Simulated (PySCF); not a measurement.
# What HSE06 and PBE0 cost for C7H9N

C7H9N (SMILES C=CC(C=C)=CN=C) has 17 atoms, and is taken here as neutral and with spin multiplicity 1. An NMR calculation at the PBE0/pcSseg-1 level (181 basis functions) took 14 s in PySCF, on 1 thread of an AMD EPYC 9R45 (Zen 5). Every run below took under a minute.

Neighbour distances: C–N 1.26 to 1.37 Å, C–C 1.33 to 1.46 Å, C–H 1.08 to 1.10 Å. NMR calculations with field gradients and a triplet excitation, run with PySCF 2.14.0 (with in-house routines). Settings: density fitting. Each one ran with 1 thread of an AMD EPYC 9R45 (Zen 5).
- HSE06 (6-31G-J, 132 functions): 24 s; mean C shielding 52.3 ppm, mean H shielding 26.17 ppm, HOMO–LUMO gap 3.82 eV
- PBE0 (pcSseg-1, 181 functions): 14 s; mean C shielding 45.7 ppm, mean H shielding 25.06 ppm, HOMO–LUMO gap 4.49 eV

No cost ratio is given, since the runs differ in settings.

Each time is the wall time of a single run on a shared host, where other jobs can slow it. The results hold for the settings shown, and need not be converged.
